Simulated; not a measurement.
# Timings for SiSbH3: HF and r²SCAN

SiSbH3 has 5 atoms, and is taken here as neutral and with spin multiplicity 1. A run at the r²SCAN-D4/def2-SVP level (59 basis functions) needed 2.5 s, on 1 thread of an AMD EPYC (Zen 3). Every run below took under ten seconds.

Neighbour distances: Si–Sb 2.44 Å, Sb–H 1.74 Å. No bond of normal length joins SiSbH, H and H, which come within 0.78 Å. Single points, run with an electronic-structure code. Each one ran with 1 thread of an AMD EPYC (Zen 3).

| Method | Basis | Energy (hartree) | HOMO–LUMO gap (eV) | Wall time | Notes |
| --- | --- | --- | --- | --- | --- |
| r²SCAN-D4 | def2-SVP (59 functions) | −531.41404 | 1.68 | 2.5 s | no search from other starts; core potential |
| HF | STO-3G (39 functions) | −6538.55714 | – | 1.2 s |  |

No ratio is drawn from the two times, since the runs differ in settings.

The r²SCAN-D4/def2-SVP run was launched with `dft run input.yaml --threads 1 --pin off --max-ram 2610MiB --events-out events.jsonl --progress --plain --runs-dir runs`.

Times are wall-clock times, each measured once on a host shared with other jobs, which makes it rough. The program was a development build of December 2026, and later builds may differ in speed. Unless noted, its times include a search for a lower state from other starts. The results hold for the settings shown, and need not be converged.
